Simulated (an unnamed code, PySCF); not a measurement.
# The cost of calculations on C2H3O

C2H3O has 6 atoms, and is taken here with a charge of −1 and with spin multiplicity 3, which need not be its ground state. A run at the MP2/def2-QZVPPD level (288 basis functions) needed 2.6 min in the unnamed code, on 4 threads of an Intel Xeon at 2.5 GHz (Skylake/Cascade Lake).

Neighbour distances: C–O 1.26 Å, C–C 1.48 Å, C–H 1.09 to 1.12 Å. Single points, run with the unnamed code. Settings: unrestricted. Hardware for each run: 4 threads of an Intel Xeon at 2.5 GHz (Skylake/Cascade Lake).

| Method | Basis | Energy (hartree) | Correlation energy (hartree) | Wall time | Notes |
| --- | --- | --- | --- | --- | --- |
| LDA | def2-TZVPPD | −151.93812 | – | 7.3 s |  |
| PBE-D4 | def2-TZVPPD | −153.03295 | – | 13 s |  |
| r²SCAN-D4 | def2-TZVPPD | −153.12547 | – | 15 s |  |
| B3LYP-D4 | def2-TZVPPD | −153.21815 | – | 12 s |  |
| PBE0-D4 | def2-SVPD (87 functions) | −152.86318 | – | 2.1 s |  |
| ωB97M-V | def2-TZVPPD | −153.13752 | – | 22 s |  |
| B2PLYP | def2-TZVPPD | −153.08206 | – | 7.7 s | 3 frozen orbitals |
| MP2 | def2-QZVPPD (288 functions) | −152.89420 | −0.59258 | 2.6 min | 3 frozen orbitals |
| CCSD(T) | def2-TZVPPD | −152.89598 | −0.60112 | 87 s | 3 frozen orbitals |

No ratio to PBE-D4/def2-TZVPPD is drawn for the higher levels, because of different settings or searches for a lower state.

Another geometry was used too. Neighbour distances: C–O 1.18 Å, C–C 1.49 Å, C–H 1.10 Å. Single points, computed with PySCF 2.14.0 (with in-house routines). Settings: ma-def2-TZVP (123 functions); unrestricted; density fitting. Hardware for each run: 1 thread of an Arm Neoverse V1.

| Method | Energy (hartree) |
| --- | --- |
| OPBE | −153.14296 |
| PBE0-D3(BJ) | −153.03613 |

The highest filled level lies above zero in at least one run, where the extra charge is then held only by the finite basis.

The MP2/def2-QZVPPD run was launched with `dft run input.yaml --threads 4 --pin off --max-ram 10240MiB --backend cpu --events-out ev --progress --plain --runs-dir out`.

Times are wall-clock times, each measured once on a shared host, where other jobs can slow it. The times of the unnamed code are those of a development build of December 2026. Unless noted, its times include a search for a lower state from other starts. Results belong to these settings; their convergence is not shown here.
